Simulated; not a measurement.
# The cost of calculations on Pt3B

The system is a crystal of composition Pt3B. A relaxation of cell and atoms at the r²SCAN level (4 atoms, 4×4×4 k mesh) finished in 8.8 s, on 1 thread of an Intel Xeon Platinum 8488C (Sapphire Rapids). Every run below took under ten seconds.

Starting cell: 4 atoms, space group Pm-3m, edges of 3.925 Å, angles of 90°, 15.12 Å³ per atom. Relaxations of cell and atoms, computed with an electronic-structure code. Settings: a 4×4×4 k mesh; no spin polarisation.
- PBE (plane waves to 420 eV with PAW): 6.9 s on 1 thread of an Arm Neoverse V1; relaxed volume 13.90 Å³/atom, no gap
- r²SCAN (plane waves to 500 eV with PAW): 8.8 s on 1 thread of an Intel Xeon Platinum 8488C (Sapphire Rapids); relaxed volume 13.63 Å³/atom, no gap

No ratio is drawn from the two times, since the runs differ in hardware and settings.

The r²SCAN run was launched with `dft run input.yaml --threads 1 --pin off --max-ram 2560MiB --backend cpu --events-out ev --progress --plain --runs-dir out`.

Times are wall-clock times, each measured once on a host shared with other jobs, which makes it rough. The times of the program are those of a development build of December 2026. The results hold for the settings shown, and need not be converged.
